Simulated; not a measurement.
# What r²SCAN and CCSD(T) cost for C2H8F3PSi2

C2H8F3PSi2 (SMILES FC(F)(F)C[SiH]([SiH3])P) has 16 atoms, and is taken here as neutral and with spin multiplicity 1. A run at the CCSD(T)/def2-SVP level (164 basis functions) needed 1.7 min, on 2 threads of an Intel Xeon at 2.7 GHz.

Neighbour distances include: Si–P 2.28 Å, Si–Si 2.35 Å, Si–C 1.91 Å, C–F 1.34 to 1.35 Å. Single points, run with an electronic-structure code. Each run used 2 threads of an Intel Xeon at 2.7 GHz.
- MP2 (def2-TZVPP, 393 functions; 20 frozen orbitals): 25 s; energy −1299.01286 hartree, correlation energy −1.48040 hartree
- CCSD(T) (def2-SVP, 164 functions; 20 frozen orbitals): 1.7 min; energy −1298.00242 hartree, correlation energy −1.25415 hartree

No ratio is drawn from the two times, since the runs differ in settings.

Another geometry was used too. Neighbour distances include: Si–P 2.25 Å, Si–Si 2.34 Å, Si–C 1.93 Å, C–F 1.35 Å. Single point, run with an electronic-structure code. Settings: def2-SVP (164 functions); no search from other starts. r²SCAN-D4 took 4.8 s on 2 threads of an Intel Xeon at 2.7 GHz. Result: energy −1300.08736 hartree.

The CCSD(T)/def2-SVP run was launched with `dft run input.yaml --threads 2 --pin off --max-ram 5220MiB --events-out events.jsonl --progress --plain --runs-dir runs`.

Each time is the wall time of a single run on a host shared with other jobs, which makes it rough. The times of the program are those of a development build of December 2026. Unless noted, its times include a search for a lower state from other starts. The results hold for the settings shown, and need not be converged.
